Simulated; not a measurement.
NiGe: results and run times by method

The system is a crystal of composition NiGe. A relaxation of cell and atoms at the r²SCAN level (2 atoms, 16×16×12 k mesh) needed 7.3 min, on 1 thread of a virtual AMD Turin (Zen 5).

Starting cell: 2 atoms, space group P4/mmm, edges of 2.672, 2.672 and 3.634 Å, angles of 90°, 12.97 Å³ per atom. Relaxations of cell and atoms, run with an electronic-structure code. Settings: a 16×16×12 k mesh; no spin polarisation.

Method  Basis        Relaxed volume (Å³/atom)  Gap (eV)  Wall time  Hardware
PBE     PAW, 420 eV  13.19                     none      1.8 min    1 thread, Arm Neoverse V1
PBEsol  PAW, 420 eV  12.56                     none      80 s       1 thread, Intel Xeon Platinum 8488C (Sapphire Rapids)
r²SCAN  PAW, 500 eV  12.65                     none      7.3 min    1 thread, virtual AMD Turin (Zen 5)

No ratio to PBE is drawn for r²SCAN, since the runs differ in hardware and settings.

The r²SCAN run was launched with:
    dft run input.yaml --threads 1 --pin off --max-ram 2560MiB --backend cpu --events-out ev --progress --plain --runs-dir out

Each time is the wall time of a single run on a shared host, where other jobs can slow it. The times of the program are those of a development build of December 2026. The results hold for the settings shown, and need not be converged.
